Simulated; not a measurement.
# What PBE and r²SCAN cost for Al23N24

The system is a supercell of composition Al23N24 with a charge of −2 per cell. A run at the r²SCAN level (47 atoms, 3×4×2 k mesh) finished in 5.7 min, on 4 threads of an Arm Neoverse V1. Every run below took under ten minutes.

Starting cell: 47 atoms, edges of 9.339, 6.226 and 9.962 Å, angles of 90°, 90° and 120°, 10.67 Å³ per atom. Relaxation of the atoms, run with an electronic-structure code. Further output: populations and field gradients. Settings: plane waves to 420 eV with PAW; a 3×4×2 k mesh; spin-polarised. PBE took 6.9 min on 4 threads of an Arm Neoverse V1. Result: gap 0.31 eV, net moment 1.00 μB.

Cell: 47 atoms, edges of 9.339, 6.226 and 9.962 Å, angles of 90°, 90° and 120°, 10.67 Å³ per atom. Its atoms' positions may differ from those above. Single point with forces, stress, populations and field gradients, run with an electronic-structure code. Settings: plane waves to 500 eV with PAW; a 3×4×2 k mesh; spin-polarised. r²SCAN took 5.7 min on 4 threads of an Arm Neoverse V1. Result: gap 0.54 eV, largest force 0.245 eV/Å, net moment 1.00 μB.

The r²SCAN run was launched with `dft run input.yaml --threads 4 --pin off --max-ram 10240MiB --backend cpu --events-out ev --progress --plain --runs-dir out`.

Each time is the wall time of a single run on a host shared with other jobs, which makes it rough. The times of the program are those of a development build of December 2026. With spin, its times can include a search for a lower state. Gaps lie between the cell's highest filled and lowest empty level on the k mesh. The results hold for the settings shown, and need not be converged.
